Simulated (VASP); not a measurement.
How long does r²SCAN take for Na2HF4?

The system is a crystal of composition Na2HF4. A run at the r²SCAN level (7 atoms, 6×8×6 k mesh) took 21 min in VASP, with 1 MPI rank on an Intel Xeon.

Cell: 7 atoms, space group P2/m, edges of 4.661, 3.496 and 5.862 Å, angles of 90°, 110.7° and 90°, 12.76 Å³ per atom. Single points with forces, stress and populations, computed with VASP 6.6.1. Settings: spin-polarised. Each one ran with 1 MPI rank on an Intel Xeon.

Method  Basis                      k mesh   Gap (eV)  Pressure (GPa)  Largest force (eV/Å)  Net moment (μB)  Wall time
LDA     PAW (F, H, Na_pv), 600 eV  10×12×8  1.09      −1.8            0.252                 1.00             18 min
r²SCAN  PAW (F, H, Na_pv), 520 eV  6×8×6    2.22      0.2             0.017                 1.00             21 min

No ratio is drawn from the two times, since the runs differ in settings. The time of r²SCAN includes a first step with PBE, which took 6.1 min.

Each step of the r²SCAN run was launched with:
    mpirun -np 1 vasp_std > vasp.out

Times are wall-clock times, each measured once on a shared host, where other jobs can slow it. Gaps are read on the k mesh, which can miss the band edges. The results hold for the settings shown, and need not be converged.
